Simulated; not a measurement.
The cost of calculations on BSiNH3F

BSiNH3F has 7 atoms, and is taken here with a charge of +1 and with spin multiplicity 2. A run at the r²SCAN-D4/def2-SVP level (75 basis functions) took 2.7 s, on 1 thread of an Intel Xeon 6975P-C (Granite Rapids). Every run below took under ten seconds.

Neighbour distances include: Si–F 1.58 Å, Si–N 1.78 Å, B–Si 2.07 Å, B–N 1.34 Å. Single points, computed with an electronic-structure code. Settings: unrestricted. Each one ran with 1 thread of an Intel Xeon 6975P-C (Granite Rapids).

Method     Basis                    Energy (hartree)  Wall time  Notes
r²SCAN-D4  def2-SVP (75 functions)  −470.12482        2.7 s      no search from other starts
HF         STO-3G (27 functions)    −463.28085        0.16 s

No ratio is drawn from the two times, since the runs differ in settings.

The r²SCAN-D4/def2-SVP run was launched with:
    dft run input.yaml --threads 1 --pin off --max-ram 2610MiB --events-out events.jsonl --progress --plain --runs-dir runs

Each time is the wall time of a single run on a host shared with other jobs, which makes it rough. The times of the program are those of a development build of December 2026. Unless noted, its times include a search for a lower state from other starts. Results belong to these settings; their convergence is not shown here.
